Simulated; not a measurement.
# The cost of calculations on Al7H

Al7H has 8 atoms, and is taken here as neutral and with spin multiplicity 1. A run at the CCSD(T)/def2-TZVPP level (308 basis functions) took 11 min, on 4 threads of an AMD EPYC 7B13 (Zen 3), building on an earlier run.

Neighbour distances: Al–Al 2.53 to 2.98 Å, Al–H 1.79 to 1.81 Å. Single points, run with an electronic-structure code. Settings: no search from other starts. Each one ran with 4 threads of an AMD EPYC 7B13 (Zen 3).

| Method | Basis | Energy (hartree) | Correlation energy (hartree) | HOMO–LUMO gap (eV) | Dipole (D) | Wall time | Notes |
| --- | --- | --- | --- | --- | --- | --- | --- |
| BLYP-D4 | def2-TZVP (265 functions) | −1697.70606 | – | 1.16 | – | 3.9 s | started from an earlier run |
| PBE-D4 | def2-TZVP (265 functions) | −1696.77001 | – | 1.13 | 1.52 | 4.5 s | started from an earlier run; also forces |
| r²SCAN-D4 | def2-TZVP (265 functions) | −1697.48580 | – | 1.22 | – | 7.5 s | started from an earlier run |
| HF | STO-3G (64 functions) | −1673.14290 | – | 5.92 | – | 0.50 s |  |
| BHLYP-D4 | def2-TZVP (265 functions) | −1697.63368 | – | 3.67 | – | 9.0 s | started from an earlier run |
| LC-ωPBE | def2-TZVP (265 functions) | −1696.96970 | – | 5.96 | – | 6.0 s | started from an earlier run |
| PBE0-D4 | def2-TZVP (265 functions) | −1696.89546 | – | 2.38 | – | 7.0 s | started from an earlier run |
| PBE0-DH | 6-31G* (128 functions) | −1696.54970 | – | – | – | 2.2 s | 35 frozen orbitals |
| MP2 | def2-TZVP (265 functions) | −1694.53485 | −0.60156 | – | – | 8.5 s | 35 frozen orbitals; started from an earlier run |
| CCSD(T) | def2-TZVPP (308 functions) | −1694.60045 | −0.66657 | – | – | 11 min | 35 frozen orbitals; started from an earlier run |

No ratio to PBE-D4/def2-TZVP is drawn for the higher levels, since the runs differ in settings.

The CCSD(T)/def2-TZVPP run was launched with `dft run in.yaml --threads 4 --pin off --events-out ev --progress --plain --max-ram 4787MiB`.

Each time is the wall time of a single run on a host shared with other jobs, which makes it rough. The program was a development build of December 2026, and later builds may differ in speed. Results belong to these settings; their convergence is not shown here.
